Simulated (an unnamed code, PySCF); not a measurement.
# What r²SCAN and CCSD(T) cost for C5H12O2

C5H12O2 (SMILES COC(C)(C)CO) has 19 atoms, and is taken here as neutral and with spin multiplicity 1. A run at the CCSD(T)/def2-SVP level (158 basis functions) needed 70 s in the unnamed code, on 2 threads of an Intel Xeon Platinum 8259CL (Cascade Lake).

Neighbour distances: C–O 1.40 to 1.44 Å, C–C 1.53 to 1.54 Å, O–H 0.97 Å, C–H 1.10 to 1.11 Å. Single points, computed with the unnamed code. Hardware for each run: 2 threads of an Intel Xeon Platinum 8259CL (Cascade Lake).

| Method | Basis | Energy (hartree) | Correlation energy (hartree) | Wall time | Notes |
| --- | --- | --- | --- | --- | --- |
| MP2 | def2-TZVPP (385 functions) | −347.52956 | −1.35917 | 22 s | 7 frozen orbitals |
| CCSD(T) | def2-SVP (158 functions) | −346.97650 | −1.20188 | 70 s | 7 frozen orbitals |

No cost ratio is given, since the runs differ in settings.

Another geometry was used too. Neighbour distances: C–O 1.40 to 1.44 Å, C–C 1.53 to 1.55 Å, O–H 0.97 Å, C–H 1.09 to 1.10 Å. NMR calculation, computed with PySCF 2.14.0 (with in-house routines). Settings: pcSseg-1 (179 functions); density fitting; PBE0. Result: mean C shielding 137.1 ppm, mean H shielding 29.57 ppm, HOMO–LUMO gap 8.45 eV.

Another geometry was used too. Neighbour distances: C–O 1.40 to 1.43 Å, C–C 1.53 to 1.55 Å, O–H 0.97 Å, C–H 1.09 to 1.10 Å. Single point, computed with the unnamed code. Settings: def2-SVP (158 functions); no search from other starts. r²SCAN-D4 took 3.0 s on 2 threads of an Intel Xeon Platinum 8259CL (Cascade Lake). Result: energy −347.72818 hartree, HOMO–LUMO gap 7.27 eV.

The CCSD(T)/def2-SVP run was launched with `dft run input.yaml --threads 2 --pin off --max-ram 5220MiB --events-out events.jsonl --progress --plain --runs-dir runs`.

Times are wall-clock times, each measured once on a shared host, where other jobs can slow it. The unnamed code was a development build of December 2026, and later builds may differ in speed. Unless noted, its times include a search for a lower state from other starts. Results belong to these settings; their convergence is not shown here.
